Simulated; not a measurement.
# What PBE and PBE0 cost for C4H6As2O4W

C4H6As2O4W has 17 atoms, and is taken here with a charge of +1 and with spin multiplicity 2. A run at the PBE0-D4/def2-SVP level (238 basis functions) took 24 s, on 4 threads of an Intel Xeon Platinum 8488C (Sapphire Rapids). Every run below took under a minute.

Neighbour distances: W–As 2.56 Å, W–C 2.05 Å, C–O 1.16 Å, As–H 1.52 Å. Single points, computed with an electronic-structure code. Settings: def2-SVP (238 functions); unrestricted; no search from other starts; core potential. Hardware for each run: 4 threads of an Intel Xeon Platinum 8488C (Sapphire Rapids).

| Method | Energy (hartree) | Wall time | Notes |
| --- | --- | --- | --- |
| PBE-D4 | −4993.62085 | 7.5 s | started from an earlier run |
| r²SCAN-D4 | −4994.50984 | 19 s | started from an earlier run |
| PBE0-D4 | −4993.66647 | 24 s |  |

No ratio to PBE-D4 is drawn for r²SCAN-D4 or PBE0-D4, because of different settings or a start from an earlier run.

The PBE0-D4 run was launched with `dft run in.yaml --threads 4 --pin off --events-out ev --progress --plain --max-ram 6963MiB`.

Times are wall-clock times, each measured once on a host shared with other jobs, which makes it rough. The times of the program are those of a development build of December 2026. The results hold for the settings shown, and need not be converged.
